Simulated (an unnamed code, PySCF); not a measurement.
C4H5OPS: results and run times by method

C4H5OPS (SMILES CSc1occp1) has 12 atoms, and is taken here as neutral and with spin multiplicity 1. A run at the CCSD(T)/def2-SVP level (131 basis functions) needed 15 s in the unnamed code, on 4 threads of an Arm Neoverse V1.

Neighbour distances include: C–S 1.74 to 1.81 Å, C–P 1.73 to 1.77 Å, C–O 1.34 Å, C–C 1.35 Å. NMR calculations, run with PySCF 2.14.0 (with in-house routines). Settings: density fitting.

Method     Basis                      Mean C shielding (ppm)  Mean H shielding (ppm)  HOMO–LUMO gap (eV)  Notes
PBE        pcSseg-1 (158 functions)   56.5                    27.06                   3.52                also field gradients and a triplet excitation
BHandHLYP  pcSseg-1 (158 functions)   52.9                    27.32                   7.00
PBE0       def2-TZVP (259 functions)  60.3                    27.26                   5.16                also field gradients

No ratio to PBE/pcSseg-1 is drawn for BHandHLYP/pcSseg-1 or PBE0/def2-TZVP, since the runs differ in hardware and settings.

Another geometry was used too. Neighbour distances include: C–S 1.75 to 1.81 Å, C–P 1.74 to 1.79 Å, C–O 1.35 to 1.36 Å, C–C 1.36 Å. Single points, run with the unnamed code. Each one ran with 4 threads of an Arm Neoverse V1.

Method   Basis                       Energy (hartree)  Correlation energy (hartree)  Wall time  Notes
MP2      def2-TZVPP (309 functions)  −968.77987        −1.20411                      8.1 s      15 frozen orbitals
CCSD(T)  def2-SVP (131 functions)    −968.10868        −1.05528                      15 s       15 frozen orbitals

No cost ratio is given, since the runs differ in settings.

Another geometry was used too. Neighbour distances include: C–S 1.75 to 1.82 Å, C–P 1.73 to 1.77 Å, C–O 1.34 Å, C–C 1.35 Å. Single point, computed with the unnamed code. Settings: def2-SVP (131 functions); no search from other starts. r²SCAN-D4 took 1.9 s on 4 threads of an Arm Neoverse V1. Result: energy −969.59148 hartree.

The CCSD(T)/def2-SVP run was launched with:
    dft run input.yaml --threads 4 --pin off --max-ram 7830MiB --events-out events.jsonl --progress --plain --runs-dir runs

Times are wall-clock times, each measured once on a shared host, where other jobs can slow it. The times of the unnamed code are those of a development build of December 2026. Unless noted, its times include a search for a lower state from other starts. The results hold for the settings shown, and need not be converged.
